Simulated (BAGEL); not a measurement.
Timings for C2H3AlN: HF, B3LYP and more

C2H3AlN has 7 atoms, and is taken here with a charge of −1 and with spin multiplicity 1. A run at the B3LYP/def2-SVPD level (108 basis functions) finished in 9.9 s in BAGEL, on 1 thread of an Arm Neoverse V2. Every run below took under a minute.

Neighbour distances: Al–C 1.96 Å, C–N 1.16 Å, C–H 1.09 Å. Single points, computed with BAGEL 1.2.2. Settings: def2-SVPD (108 functions); density fitting with qzvpp-jkfit. Hardware for each run: 1 thread of an Arm Neoverse V2.

Method  Energy (hartree)  HOMO–LUMO gap (eV)  Wall time
HF      −373.66920        6.70                1.7 s
B3LYP   −375.05853        2.22                9.9 s
PBE0    −374.75468        2.48                9.9 s

No ratio to HF is drawn for B3LYP or PBE0, because of a very short run. The highest filled level lies above zero in at least one run, where the extra charge is then held only by the finite basis.

The B3LYP run was launched with:
    BAGEL_NUM_THREADS=1 BAGEL input.json > input.out

Each time is the wall time of a single run on a host shared with other jobs, which makes it rough. Results belong to these settings; their convergence is not shown here.
